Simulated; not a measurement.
# The cost of calculations on CeIrIn5

The system is a crystal of composition CeIrIn5. A run at the r²SCAN level (7 atoms, 7×7×5 k mesh) needed 55 s, on 2 threads of an Intel Xeon 6975P-C (Granite Rapids). Every run below took under a minute.

Cell: 7 atoms, space group P4/mmm, edges of 4.704, 4.704 and 7.518 Å, angles of 90°, 23.76 Å³ per atom. Single points with forces, stress and field gradients, run with an electronic-structure code. Settings: a 7×7×5 k mesh; spin-polarised. Hardware for each run: 2 threads of an Intel Xeon 6975P-C (Granite Rapids).
- LDA+U (plane waves to 420 eV with PAW (an earlier set); U = 5 eV on Ce; also populations): 40 s; no gap, pressure −4.0 GPa, net moment 0.95 μB
- PBEsol (plane waves to 260 eV with PAW with unfrozen cores): 45 s; no gap, pressure −2.7 GPa, net moment 0.76 μB
- r²SCAN (plane waves to 500 eV with PAW (an earlier set); also populations): 55 s; no gap, pressure −0.2 GPa, net moment 0.98 μB

No ratio to LDA+U is drawn for r²SCAN, since the runs differ in settings.

The r²SCAN run was launched with `dft run input.yaml --threads 2 --pin off --max-ram 5120MiB --backend cpu --events-out ev --progress --plain --runs-dir out`.

Each time is the wall time of a single run on a host shared with other jobs, which makes it rough. The program was a development build of December 2026, and later builds may differ in speed. With spin, its times can include a search for a lower state. Some runs may not have reached the lowest state. Results belong to these settings; their convergence is not shown here.
